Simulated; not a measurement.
# How long does CCSD(T) take for C4H2BrClF2?

C4H2BrClF2 (SMILES FC(F)(Cl)C1=C(Br)C1) has 10 atoms, and is taken here as neutral and with spin multiplicity 1. A run at the CCSD(T)/def2-SVP level (144 basis functions) needed 43 s, on 4 threads of an Arm Neoverse V1. Every run below took under a minute.

Neighbour distances include: C–Br 1.85 Å, C–Cl 1.81 Å, C–F 1.34 Å, C–C 1.30 to 1.52 Å. Single points, run with an electronic-structure code. Each one ran with 4 threads of an Arm Neoverse V1.

| Method | Basis | Energy (hartree) | Correlation energy (hartree) | Wall time | Notes |
| --- | --- | --- | --- | --- | --- |
| MP2 | def2-TZVPP (304 functions) | −3385.06342 | −1.59050 | 14 s | 20 frozen orbitals |
| CCSD(T) | def2-SVP (144 functions) | −3383.90598 | −1.32866 | 43 s | 20 frozen orbitals |

No ratio is drawn from the two times, since the runs differ in settings.

Another geometry was used too. Neighbour distances include: C–Br 1.83 Å, C–Cl 1.81 Å, C–F 1.34 Å, C–C 1.31 to 1.52 Å. Single point, run with an electronic-structure code. Settings: def2-SVP (144 functions); no search from other starts. r²SCAN-D4 took 2.4 s on 4 threads of an Arm Neoverse V1. Result: energy −3386.64349 hartree.

The CCSD(T)/def2-SVP run was launched with `dft run input.yaml --threads 4 --pin off --max-ram 7830MiB --events-out events.jsonl --progress --plain --runs-dir runs`.

Each time is the wall time of a single run on a shared host, where other jobs can slow it. The times of the program are those of a development build of December 2026. Unless noted, its times include a search for a lower state from other starts. The results hold for the settings shown, and need not be converged.
